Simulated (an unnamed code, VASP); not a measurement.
# What PBE and r²SCAN cost for WSb2

The system is a crystal of composition WSb2. A run at the r²SCAN level (6 atoms, 9×9×2 k mesh) needed 20 min in VASP, with 1 MPI rank on an Intel Xeon.

Starting cell: 6 atoms, space group P6_3/mmc, edges of 3.511, 3.511 and 13.787 Å, angles of 90°, 90° and 120°, 24.53 Å³ per atom. Relaxation of cell and atoms, computed with the unnamed code. Settings: plane waves to 420 eV with PAW; a 6×6×2 k mesh; no spin polarisation; PBE-D3(BJ). Result: relaxed volume 21.92 Å³/atom, no gap.

Another cell: 6 atoms, space group P6_3/mmc, edges of 3.351, 3.351 and 13.309 Å, angles of 90°, 90° and 60°, 21.57 Å³ per atom. Single point with forces, stress and fields on a grid, run with VASP 6.6.1. Settings: plane waves to 550 eV with PAW (Sb, W_sv); a 9×9×2 k mesh; no spin polarisation. r²SCAN took 20 min with 1 MPI rank on an Intel Xeon. Result: no gap, pressure 23.5 GPa, largest force 4.032 eV/Å.

The forces show that the atoms are well away from equilibrium. The time of r²SCAN includes a first step with PBE, which took 6.4 min.

Each step of the r²SCAN run was launched with `mpirun -np 1 vasp_std > vasp.out`.

Each time is the wall time of a single run on a host shared with other jobs, which makes it rough. The unnamed code was a development build of December 2026. The results hold for the settings shown, and need not be converged.
